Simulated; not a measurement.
# The cost of calculations on C3H10BNO

C3H10BNO (SMILES COC(C)BN) has 16 atoms, and is taken here as neutral and with spin multiplicity 1. A geometry optimisation at the B3LYP-D4/def2-SVP level (134 basis functions) needed 91 s, on 2 threads of an Arm Neoverse V2. Every run below took under five minutes.

Neighbour distances at the start include: C–O 1.39 to 1.41 Å, C–C 1.60 Å, B–N 1.54 Å, B–C 1.61 Å. Geometry optimisations, run with an electronic-structure code.

| Method | Basis | Energy (hartree) | Dipole (D) | Wall time | Hardware | Notes |
| --- | --- | --- | --- | --- | --- | --- |
| B3LYP-D4 | def2-SVP (134 functions) | −275.01552 | 0.86 | 91 s | 2 threads, Arm Neoverse V2 |  |
| BHLYP-D4 | 6-31G (74 functions) | −274.95564 | 0.65 | 3.2 min | 2 threads, Arm Neoverse N1 | unrestricted |

No cost ratio is given, since the runs differ in hardware and settings.

The B3LYP-D4/def2-SVP run was launched with `dft run input.yaml --threads 2 --pin off --max-ram 3072MiB --backend cpu --events-out ev --progress --plain --runs-dir out`.

Times are wall-clock times, each measured once on a shared host, where other jobs can slow it. The program was a development build of December 2026, and later builds may differ in speed. Unless noted, its times include a search for a lower state from other starts. Results belong to these settings; their convergence is not shown here.
